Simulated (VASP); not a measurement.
# Timings for VH: PBE and HSE06

The system is a crystal of composition VH. A run at the HSE06 level (4 atoms, 4×4×4 k mesh) finished in 12 min in VASP, with 1 MPI rank on an Intel Xeon 6975P-C (Granite Rapids).

Cell: 4 atoms, space group I4_1/amd, edges of 2.749, 2.749 and 5.091 Å, angles of 74.3°, 74.3° and 90°, 8.89 Å³ per atom. Single points with forces and stress, computed with VASP 6.6.1. Settings: no spin polarisation.

| Method | Basis | k mesh | Gap (eV) | Pressure (GPa) | Wall time | Hardware |
| --- | --- | --- | --- | --- | --- | --- |
| PBE | PAW (H, V_sv), 500 eV | 11×11×11 | none | −7.9 | 50 s | 1 MPI rank, AMD EPYC (Zen 5) |
| HSE06 | PAW (H, V_sv), 400 eV | 4×4×4 | 0.37 | −11.2 | 12 min | 1 MPI rank, Intel Xeon 6975P-C (Granite Rapids) |

No ratio is drawn from the two times, since the runs differ in hardware and settings. The time of HSE06 includes a first step with PBE, which took 4.0 s. A busy host probably lengthened the run of HSE06.

Each step of the HSE06 run was launched with `mpirun -np 1 vasp_std > vasp.out`.

Each time is the wall time of a single run on a host shared with other jobs, which makes it rough. Gaps are read on the k mesh, which can miss the band edges. The results hold for the settings shown, and need not be converged.
